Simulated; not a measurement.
How long does CCSD(T) take for LiNH?

LiNH has 3 atoms, and is taken here with a charge of +1 and with spin multiplicity 5, which need not be its ground state. A run at the CCSD(T)/def2-QZVPP level (122 basis functions) finished in 5.5 s, on 4 threads of an Arm Neoverse V1.

Neighbour distances: Li–N 2.11 Å, N–H 1.04 Å. Single points, run with an electronic-structure code. Settings: def2-QZVPP (122 functions); unrestricted.

Method   Energy (hartree)  Correlation energy (hartree)  Wall time  Hardware                    Notes
BLYP     −62.17357         –                             4.5 s      1 thread, Arm Neoverse V1
PBE      −62.10038         –                             4.0 s      1 thread, Arm Neoverse V1
B97M-V   −62.21304         –                             7.5 s      1 thread, Arm Neoverse V1
r²SCAN   −62.16636         –                             7.0 s      1 thread, Arm Neoverse V1
HF       −61.92305         –                             1.0 s      1 thread, Arm Neoverse V1
B3LYP    −62.19481         –                             2.3 s      1 thread, Arm Neoverse V1
PBE0     −62.11151         –                             2.1 s      1 thread, Arm Neoverse V1
ωB97M-V  −62.15824         –                             7.5 s      1 thread, Arm Neoverse V1
B2PLYP   −62.13426         –                             3.9 s      1 thread, Arm Neoverse V1   2 frozen orbitals
CCSD(T)  −62.04886         −0.12581                      5.5 s      4 threads, Arm Neoverse V1  2 frozen orbitals

No ratio to PBE is drawn for the higher levels, because of different hardware or searches for a lower state. The T1 diagnostic reaches 0.064, so coupled cluster is less dependable here than usual.

The CCSD(T) run was launched with:
    dft run in.yaml --threads 4 --pin off --events-out ev --progress --plain --max-ram 9574MiB

Each time is the wall time of a single run on a shared host, where other jobs can slow it. The times of the program are those of a development build of December 2026. Unless noted, its times include a search for a lower state from other starts. The results hold for the settings shown, and need not be converged.
